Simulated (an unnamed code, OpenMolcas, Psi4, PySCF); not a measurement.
# What PBE and CCSD(T) cost for CH5BN2

CH5BN2 (SMILES NC1BN1) has 9 atoms, and is taken here as neutral and with spin multiplicity 1. A run at the CCSD(T)/cc-pVDZ level (81 basis functions) took 15 s in the unnamed code, on 1 thread of an Arm Neoverse V2.

Neighbour distances include: C–N 1.43 to 1.47 Å, B–N 1.34 Å, B–C 1.56 Å, N–H 1.00 to 1.01 Å. Single points, computed with the unnamed code. Settings: cc-pVDZ (81 functions). Each one ran with 1 thread of an Arm Neoverse V2.

| Method | Energy (hartree) | Correlation energy (hartree) | HOMO–LUMO gap (eV) | Wall time | Notes |
| --- | --- | --- | --- | --- | --- |
| PBE | −175.21066 | – | 4.67 | 4.2 s |  |
| revPBE | −175.38852 | – | 4.73 | 4.2 s |  |
| r²SCAN | −175.33536 | – | 5.35 | 7.8 s |  |
| HF | −174.33141 | – | 14.32 | 1.9 s |  |
| B3LYP | −175.44137 | – | 6.69 | 4.5 s |  |
| HSE06 | −175.22180 | – | 6.40 | 4.8 s |  |
| ωB97M-V | −175.36292 | – | 11.63 | 42 s |  |
| B2PLYP | −175.24844 | – | – | 7.5 s | 4 frozen orbitals |
| MP2 | −174.88737 | −0.55596 | – | 2.2 s | 4 frozen orbitals |
| RPA@PBE | −175.18796 | −0.88556 | – | 9.3 s | 4 frozen orbitals |
| CCSD(T) | −174.94174 | −0.61032 | – | 15 s | 4 frozen orbitals |

At the same numerical settings on the same kind of machine, ωB97M-V took about 9.9 times as long as PBE, B2PLYP about 1.8 times and MP2 about 0.52 times. A ratio under one can come from fewer iterations or a quieter host. No ratio to PBE is drawn for r²SCAN, RPA@PBE or CCSD(T), because of different settings or searches for a lower state. MP2 gives 91 % of the correlation energy of CCSD(T).

The geometry is the same as above. Single points, run with Psi4 1.11. Settings: cc-pVDZ (81 functions).

| Method | Energy (hartree) | Correlation energy (hartree) | HOMO–LUMO gap (eV) | Dipole (D) | Hardware | Notes |
| --- | --- | --- | --- | --- | --- | --- |
| PBE | −175.21066 | – | 4.67 | 1.26 | 1 thread, Intel Xeon Platinum 8375C (Ice Lake) | also forces |
| r²SCAN | −175.33536 | – | 5.35 | 1.17 | 1 thread, Intel Xeon Platinum 8375C (Ice Lake) | also forces |
| HF | −174.33141 | – | 14.32 | 0.97 | 1 thread, Intel Xeon Platinum 8124M (Skylake/Cascade Lake) | also forces |
| B3LYP | −175.44137 | – | 6.69 | 1.15 | 1 thread, Intel Xeon Platinum 8375C (Ice Lake) | also forces |
| DSD-PBEP86 | −175.06147 | – | – | – | 1 thread, Intel Xeon Platinum 8488C (Sapphire Rapids) | 4 frozen orbitals; density fitting for correlation |
| MP2 | −174.88737 | −0.55596 | – | – | 1 thread, Intel Xeon Platinum 8124M (Skylake/Cascade Lake) | 4 frozen orbitals |
| MP3 | −174.91538 | −0.58397 | – | – | 1 thread, Intel Xeon Platinum 8488C (Sapphire Rapids) | 4 frozen orbitals |
| CCSD(T) | −174.94174 | −0.61032 | – | – | 1 thread, Intel Xeon 6975P-C (Granite Rapids) | 4 frozen orbitals |

MP2 gives 91 % of the correlation energy of CCSD(T).

The geometry is the same as above. Single points, computed with PySCF 2.14.0.

| Method | Basis | Energy (hartree) | Correlation energy (hartree) | HOMO–LUMO gap (eV) | Dipole (D) | Hardware | Notes |
| --- | --- | --- | --- | --- | --- | --- | --- |
| PBE | cc-pVDZ (81 functions) | −175.21066 | – | 4.67 | 1.26 | 1 thread, Intel Xeon at 2.7 GHz |  |
| r²SCAN | cc-pVDZ (81 functions) | −175.33535 | – | 5.35 | 1.17 | 1 thread, Intel Xeon at 2.7 GHz |  |
| HF | 3-21G (46 functions) | −173.33850 | – | 14.73 | 1.16 | 1 thread, Intel Xeon at 2.7 GHz |  |
| PBE0 | cc-pVDZ (81 functions) | −175.23146 | – | 7.19 | 1.16 | 1 thread, Intel Xeon at 2.7 GHz |  |
| B2PLYP | cc-pVDZ (81 functions) | −175.24844 | – | – | – | 1 thread, Intel Xeon at 2.7 GHz | 4 frozen orbitals |
| MP2 | 3-21G (46 functions) | −173.69265 | −0.35415 | – | – | 1 thread, Arm Neoverse V2 | 4 frozen orbitals; also forces |
| CCSD(T) | cc-pVDZ (81 functions) | −174.94174 | −0.61032 | – | – | 1 thread, Intel Xeon at 2.7 GHz | 4 frozen orbitals |

With matching settings and hardware, PBE0/cc-pVDZ took about as long as PBE/cc-pVDZ, B2PLYP/cc-pVDZ about as long and CCSD(T)/cc-pVDZ about as long. No ratio to PBE/cc-pVDZ is drawn for MP2/3-21G, since the runs differ in hardware and settings.

The geometry is the same as above. Single points, run with OpenMolcas 26.06. Settings: cc-pVDZ (81 functions). Each run used 1 thread of an AMD EPYC 7R43 (Zen 3).

| Method | Energy (hartree) | Correlation energy (hartree) | HOMO–LUMO gap (eV) | Dipole (D) | Notes |
| --- | --- | --- | --- | --- | --- |
| PBE | −175.21066 | – | 4.67 | 1.26 | also forces |
| r²SCAN | −175.33535 | – | 5.35 | 1.17 | also forces |
| HF | −174.33141 | – | 14.32 | 0.97 | also forces |
| B3LYP | −175.44137 | – | 6.69 | 1.15 | also forces |
| B2PLYP | −175.24844 | – | – | – | 4 frozen orbitals |
| MP2 | −174.88737 | −0.55596 | – | – | 4 frozen orbitals |
| CCSD(T) | −174.94174 | −0.61032 | – | – | 4 frozen orbitals |

MP2 gives 91 % of the correlation energy of CCSD(T).

The CCSD(T)/cc-pVDZ (unnamed code) run was launched with `dft run input.yaml --threads 1 --pin off --max-ram 3480MiB --events-out events.jsonl --progress --plain --runs-dir runs`.

Each time is the wall time of a single run on a host shared with other jobs, which makes it rough. The unnamed code was a development build of December 2026, and later builds may differ in speed. Unless noted, its times include a search for a lower state from other starts. The results hold for the settings shown, and need not be converged.
